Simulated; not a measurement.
# What PBE and CCSD(T) cost for COS2

COS2 (SMILES O=C1SS1) has 4 atoms, and is taken here as neutral and with spin multiplicity 1. A run at the CCSD(T)/def2-TZVPP level (146 basis functions) needed 7.8 s, on 2 threads of an Arm Neoverse V2.

Neighbour distances at the start: S–S 2.22 Å, C–S 1.78 Å, C–O 1.19 Å. Geometry optimisations, run with an electronic-structure code.
- PBE-D4 (def2-SVP, 64 functions): 8.2 s on 2 threads of an Intel Xeon at 2.5 GHz (Skylake/Cascade Lake); energy −908.90347 hartree, dipole 1.26 D
- r²SCAN-D4 (def2-TZVPP, 146 functions): 16 s on 4 threads of an Intel Xeon at 2.5 GHz (Skylake/Cascade Lake); energy −909.65433 hartree, dipole 1.58 D
- HF (6-31G*, 68 functions): 12 s on 2 threads of an Intel Xeon at 2.5 GHz (Skylake/Cascade Lake); energy −907.70150 hartree, dipole 1.63 D
- B3LYP-D4 (def2-TZVPP, 146 functions): 20 s on 4 threads of an Intel Xeon at 2.5 GHz (Skylake/Cascade Lake); energy −909.79671 hartree, dipole 1.66 D
- PBE0-D4 (def2-TZVPP, 146 functions): 21 s on 4 threads of an Intel Xeon at 2.5 GHz (Skylake/Cascade Lake); energy −909.36414 hartree, dipole 1.64 D

No ratio to PBE-D4/def2-SVP is drawn for r²SCAN-D4/def2-TZVPP, B3LYP-D4/def2-TZVPP or PBE0-D4/def2-TZVPP, since the runs differ in hardware and settings.

Another geometry was used too. Neighbour distances: S–S 2.15 Å, C–S 1.75 Å, C–O 1.18 Å. Single point, computed with an electronic-structure code. Settings: def2-TZVPP (146 functions). CCSD(T) (12 frozen orbitals) took 7.8 s on 2 threads of an Arm Neoverse V2. Result: energy −908.60013 hartree, correlation energy −0.78156 hartree.

The CCSD(T)/def2-TZVPP run was launched with `dft run input.yaml --threads 2 --pin off --max-ram 4350MiB --events-out events.jsonl --progress --plain --runs-dir runs`.

Each time is the wall time of a single run on a shared host, where other jobs can slow it. The program was a development build of December 2026, and later builds may differ in speed. Unless noted, its times include a search for a lower state from other starts. Results belong to these settings; their convergence is not shown here.
